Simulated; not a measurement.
# What BLYP and ωB97M-V cost for Si2H2Cl2F

Si2H2Cl2F has 7 atoms, and is taken here with a charge of +1 and with spin multiplicity 1. A run at the ωB97M-V/pcseg-2 level (194 basis functions) took 8.0 s, on 4 threads of an Arm Neoverse V1. Every run below took under ten seconds.

Neighbour distances: Si–Cl 2.04 Å, Si–Si 2.31 Å, Si–F 1.59 Å, Si–H 1.49 Å. Single points, run with an electronic-structure code. Hardware for each run: 4 threads of an Arm Neoverse V1.

| Method | Basis | Energy (hartree) | Wall time | Notes |
| --- | --- | --- | --- | --- |
| BLYP-D4 | def2-TZVP (191 functions) | −1600.32874 | 2.7 s |  |
| B3LYP5 | 6-31G (65 functions) | −1599.75960 | 1.2 s | also forces |
| ωB97M-V | pcseg-2 (194 functions) | −1600.22029 | 8.0 s |  |

No ratio to BLYP-D4/def2-TZVP is drawn for B3LYP5/6-31G or ωB97M-V/pcseg-2, since the runs differ in settings.

Another geometry was used too. Neighbour distances: Si–Cl 1.97 to 1.98 Å, Si–Si 2.42 Å, Si–F 1.61 Å, Si–H 1.47 Å. Single point, computed with an electronic-structure code. Settings: def2-SVP (96 functions); no search from other starts. r²SCAN-D4 took 5.4 s on 1 thread of an Intel Xeon at 2.5 GHz (Skylake/Cascade Lake). Result: energy −1599.53878 hartree, HOMO–LUMO gap 2.98 eV.

The ωB97M-V/pcseg-2 run was launched with `dft run in.yaml --threads 4 --pin off --events-out ev --progress --plain --max-ram 10444MiB`.

Each time is the wall time of a single run on a shared host, where other jobs can slow it. The times of the program are those of a development build of December 2026. Unless noted, its times include a search for a lower state from other starts. Results belong to these settings; their convergence is not shown here.
